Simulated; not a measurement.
CH3CuNPS: results and run times by method

CH3CuNPS has 8 atoms, and is taken here with a charge of −1 and with spin multiplicity 2. A run at the PBE0-D4/def2-TZVPD level (238 basis functions) took 48 s, on 4 threads of an Arm Neoverse V2, building on an earlier run. Every run below took under a minute.

Neighbour distances include: Cu–P 2.15 Å, Cu–N 1.80 Å, C–S 1.60 Å, C–N 1.20 Å. Single points, computed with an electronic-structure code. Settings: def2-TZVPD (238 functions); unrestricted; no search from other starts; started from an earlier run. Hardware for each run: 4 threads of an Arm Neoverse V2.

Method     Energy (hartree)  Wall time
PBE-D4     −2474.18134       15 s
r²SCAN-D4  −2474.73764       36 s
PBE0-D4    −2474.22261       48 s

No ratio to PBE-D4 is drawn for r²SCAN-D4 or PBE0-D4, because of a start from an earlier run. The highest filled level lies above zero in at least one run, where the extra charge is then held only by the finite basis.

The PBE0-D4 run was launched with:
    dft run in.yaml --threads 4 --pin off --events-out ev --progress --plain --max-ram 3916MiB

Times are wall-clock times, each measured once on a shared host, where other jobs can slow it. The times of the program are those of a development build of December 2026. The results hold for the settings shown, and need not be converged.
